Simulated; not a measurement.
# How long does PBE0 take for CH6BFO?

CH6BFO has 10 atoms, and is taken here as neutral and with spin multiplicity 1. A geometry optimisation at the PBE0/6-31G* level (72 basis functions) finished in 2.1 min, on 1 thread of an Arm Neoverse V1.

Neighbour distances at the start include: B–F 1.33 Å, B–O 1.35 Å, O–H 0.97 Å, C–H 1.09 to 1.10 Å. No bond of normal length joins BH2OF and CH4, which come within 2.13 Å. Geometry optimisation, computed with an electronic-structure code. Settings: 6-31G* (72 functions). PBE0 took 2.1 min on 1 thread of an Arm Neoverse V1. Result: energy −241.46399 hartree, dipole 1.42 D.

Neighbour distances at the start include: B–F 1.33 Å, B–O 1.37 Å, O–H 0.98 Å, C–H 1.11 Å. No bond of normal length joins BH2OF and CH4, which come within 2.22 Å. Geometry optimisation, computed with an electronic-structure code. Settings: def2-SVP (86 functions). LDA took 16 s on 2 threads of an Arm Neoverse V2. Result: energy −239.67776 hartree, dipole 1.37 D.

The PBE0/6-31G* run was launched with `dft run input.yaml --threads 1 --pin off --max-ram 2048MiB --backend cpu --events-out ev --progress --plain --runs-dir out`.

Each time is the wall time of a single run on a host shared with other jobs, which makes it rough. The program was a development build of December 2026, and later builds may differ in speed. Unless noted, its times include a search for a lower state from other starts. Results belong to these settings; their convergence is not shown here.
